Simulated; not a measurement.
# CH11NSi3 at 2 levels of theory: results, times and hardware

CH11NSi3 (SMILES N[SiH]([SiH3])C[SiH3]) has 16 atoms, and is taken here as neutral and with spin multiplicity 1. A geometry optimisation at the PBE0-D4/STO-3G level (48 basis functions) finished in 54 s, on 1 thread of an Intel Xeon 6975P-C (Granite Rapids). Every run below took under a minute.

Neighbour distances at the start include: Si–Si 2.32 Å, Si–N 1.66 Å, Si–C 1.79 to 1.92 Å, Si–H 1.45 to 1.55 Å. Geometry optimisations, run with an electronic-structure code. Settings: STO-3G (48 functions). Hardware for each run: 1 thread of an Intel Xeon 6975P-C (Granite Rapids).

| Method | Energy (hartree) | Dipole (D) | Wall time | Notes |
| --- | --- | --- | --- | --- |
| BLYP-D4 | −956.56132 | 1.26 | 46 s |  |
| PBE0-D4 | −956.27498 | 1.23 | 54 s | unrestricted |

No ratio is drawn from the two times, since the runs differ in settings.

The PBE0-D4 run was launched with `dft run input.yaml --threads 1 --pin off --max-ram 2048MiB --backend cpu --events-out ev --progress --plain --runs-dir out`.

Times are wall-clock times, each measured once on a host shared with other jobs, which makes it rough. The program was a development build of December 2026, and later builds may differ in speed. Unless noted, its times include a search for a lower state from other starts. Results belong to these settings; their convergence is not shown here.
